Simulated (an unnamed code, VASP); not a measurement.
# How long does HSE06 take for Cd15Te16?

The system is a supercell of composition Cd15Te16 with a charge of −2 per cell. A run at the HSE06 level (31 atoms, 1×1×1 shifted k mesh) needed 30 min in VASP, with 1 MPI rank on an AMD EPYC (Zen 5).

Cell: 31 atoms, edges of 11.356 Å, angles of 109.5°, 36.36 Å³ per atom. Single points with forces, run with the unnamed code. Settings: a 1×1×1 shifted k mesh; no spin polarisation. Each one ran with one NVIDIA H100 GPU and 2 threads of an AMD EPYC 7R13 (Zen 3).

| Method | Basis | Gap (eV) | Largest force (eV/Å) |
| --- | --- | --- | --- |
| LDA | PAW (an earlier set), 420 eV | 1.93 | 0.282 |
| PBE | PAW (an earlier set), 550 eV | 2.09 | 0.024 |
| r²SCAN | PAW (an earlier set), 500 eV | 2.48 | 0.141 |

No ratio to PBE is drawn for r²SCAN, since the runs differ in settings.

The cell is the same as above. Single points with forces and stress, run with VASP 6.6.1. Settings: plane waves to 400 eV with PAW (Cd, Te); no spin polarisation. Each one ran with 1 MPI rank on an AMD EPYC (Zen 5).

| Method | k mesh | Largest force (eV/Å) | Wall time | Notes |
| --- | --- | --- | --- | --- |
| PBE | 1×1×1 | 0.040 | 3.6 min | also fields on a grid |
| HSE06 | 1×1×1 shifted | 0.171 | 30 min | PRECFOCK = Fast; symmetry off |

No cost ratio is given, since the runs differ in settings. The time of HSE06 includes a first step with PBE, which took 4.6 min.

Each step of the HSE06 run was launched with `mpirun -np 1 vasp_std > vasp.out`.

Each time is the wall time of a single run on a shared host, where other jobs can slow it. The unnamed code was a development build of December 2026. Gaps lie between the cell's highest filled and lowest empty level on the k mesh. Results belong to these settings; their convergence is not shown here.
